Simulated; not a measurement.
# ZrH4O4 at 3 levels of theory: results, times and hardware

ZrH4O4 has 9 atoms, and is taken here with a charge of −1 and with spin multiplicity 2. A run at the PBE0-D4/def2-TZVPD level (236 basis functions) took 13 s, on 4 threads of an Arm Neoverse V2, building on an earlier run. Every run below took under a minute.

Neighbour distances: Zr–O 1.94 Å, O–H 0.96 Å. Single points, run with an electronic-structure code. Settings: def2-TZVPD (236 functions); unrestricted; no search from other starts; core potential; started from an earlier run. Each run used 4 threads of an Arm Neoverse V2.

| Method | Energy (hartree) | Wall time |
| --- | --- | --- |
| PBE-D4 | −350.45321 | 6.0 s |
| r²SCAN-D4 | −350.62176 | 24 s |
| PBE0-D4 | −350.40863 | 13 s |

No ratio to PBE-D4 is drawn for r²SCAN-D4 or PBE0-D4, because of a start from an earlier run. The highest filled level lies above zero in at least one run, where the extra charge is then held only by the finite basis.

The PBE0-D4 run was launched with `dft run in.yaml --threads 4 --pin off --events-out ev --progress --plain --max-ram 3916MiB`.

Times are wall-clock times, each measured once on a host shared with other jobs, which makes it rough. The times of the program are those of a development build of December 2026. Results belong to these settings; their convergence is not shown here.
